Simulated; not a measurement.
The cost of calculations on Zn6H18S6

Zn6H18S6 has 30 atoms, and is taken here with a charge of −1 and with spin multiplicity 2. A run at the PBE0-D4/def2-TZVP level (618 basis functions) took 11 s, on one NVIDIA H100 GPU and 2 threads of an AMD EPYC 7R13 (Zen 3). Every run below took under a minute.

Neighbour distances: Zn–S 2.38 to 2.74 Å, Zn–H 1.55 to 1.57 Å, S–H 1.36 Å. No bond of normal length joins its 7 pieces, which come within 0.78 Å. Single points, run with an electronic-structure code. Settings: def2-TZVP (618 functions); unrestricted; no search from other starts; density fitting. Each run used one NVIDIA H100 GPU and 2 threads of an AMD EPYC 7R13 (Zen 3).

Method   Energy (hartree)  Wall time  Notes
PBE-D4   −13073.99405      11 s       started from an earlier run
PBE0-D4  −13074.31299      11 s

No ratio is drawn from the two times, since the runs differ in settings. The highest filled level lies above zero in at least one run, where the extra charge is then held only by the finite basis.

The PBE0-D4 run was launched with:
    dft run in.yaml --threads 2 --pin off --events-out ev --progress --plain --max-ram 32768MiB --backend cuda --devices 0, --max-vram 18GiB

Each time is the wall time of a single run on a host shared with other jobs, which makes it rough. Other jobs may have used the GPU too. The program was a development build of December 2026, and later builds may differ in speed. The results hold for the settings shown, and need not be converged.
